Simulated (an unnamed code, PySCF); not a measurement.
# How long does B3LYP take for C3H9NSi?

C3H9NSi (SMILES C=CCN[SiH3]) has 14 atoms, and is taken here as neutral and with spin multiplicity 1. An NMR calculation at the B3LYP/pcSseg-1 level (137 basis functions) needed 9.6 s in PySCF, on 1 thread of an Arm Neoverse V2.

Neighbour distances include: Si–N 1.73 Å, C–N 1.45 Å, C–C 1.33 to 1.50 Å, Si–H 1.49 to 1.50 Å. NMR calculations, computed with PySCF 2.14.0 (with in-house routines). Settings: pcSseg-1 (137 functions); density fitting. Hardware for each run: 1 thread of an Arm Neoverse V2.
- KT3: 15 s; mean C shielding 82.0 ppm, mean H shielding 27.32 ppm, HOMO–LUMO gap 4.63 eV
- PBE: 14 s; mean C shielding 72.3 ppm, mean H shielding 27.04 ppm, HOMO–LUMO gap 4.47 eV
- B3LYP: 9.6 s; mean C shielding 70.7 ppm, mean H shielding 27.36 ppm, HOMO–LUMO gap 6.39 eV
- CAM-B3LYP: 10 s; mean C shielding 72.6 ppm, mean H shielding 27.31 ppm, HOMO–LUMO gap 9.36 eV
- PBE0: 7.7 s; mean C shielding 76.3 ppm, mean H shielding 27.18 ppm, HOMO–LUMO gap 6.84 eV

With matching settings and hardware, B3LYP took about 0.69 times as long as PBE. A ratio under one can come from fewer iterations or a quieter host. No ratio to PBE is drawn for CAM-B3LYP or PBE0, because of possibly different loads on the hosts.

Another geometry was used too. Neighbour distances include: Si–N 1.72 Å, C–N 1.45 Å, C–C 1.32 to 1.50 Å, Si–H 1.46 to 1.47 Å. Single point, run with the unnamed code. Settings: def2-SVP (119 functions); no search from other starts. r²SCAN-D4 result: energy −463.59813 hartree.

The r²SCAN-D4/def2-SVP run was launched with `dft run input.yaml --threads 2 --pin off --max-ram 4350MiB --events-out events.jsonl --progress --plain --runs-dir runs`.

Times are wall-clock times, each measured once on a host shared with other jobs, which makes it rough. The results hold for the settings shown, and need not be converged.
